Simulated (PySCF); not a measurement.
# The cost of calculations on LaH2OCl3

LaH2OCl3 has 7 atoms, and is taken here as neutral and with spin multiplicity 1. A run at the CAM-B3LYP level (110 basis functions) finished in 8.6 s in PySCF, on 2 threads of an Arm Neoverse V1, building on an earlier run.

Neighbour distances: La–Cl 2.62 to 2.66 Å, La–O 2.52 Å, La–H 2.87 Å, O–H 0.96 to 0.97 Å. Single points with forces, computed with PySCF 2.14.0. Settings: La def2-SVP with ECP46, Cl def2-SVP, O def2-SVP, H def2-SVP (110 functions); density fitting; started from an earlier run. Hardware for each run: 2 threads of an Arm Neoverse V1.

| Method | Energy (hartree) | HOMO–LUMO gap (eV) | Dipole (D) | Wall time |
| --- | --- | --- | --- | --- |
| BP86 | −1488.62045 | 4.59 | 4.93 | 6.4 s |
| CAM-B3LYP | −1488.40565 | 8.63 | 5.09 | 8.6 s |

No ratio is drawn from the two times, because of a start from an earlier run.

The CAM-B3LYP run was launched with `OMP_NUM_THREADS=2 python run.py`.

Times are wall-clock times, each measured once on a host shared with other jobs, which makes it rough. The results hold for the settings shown, and need not be converged.
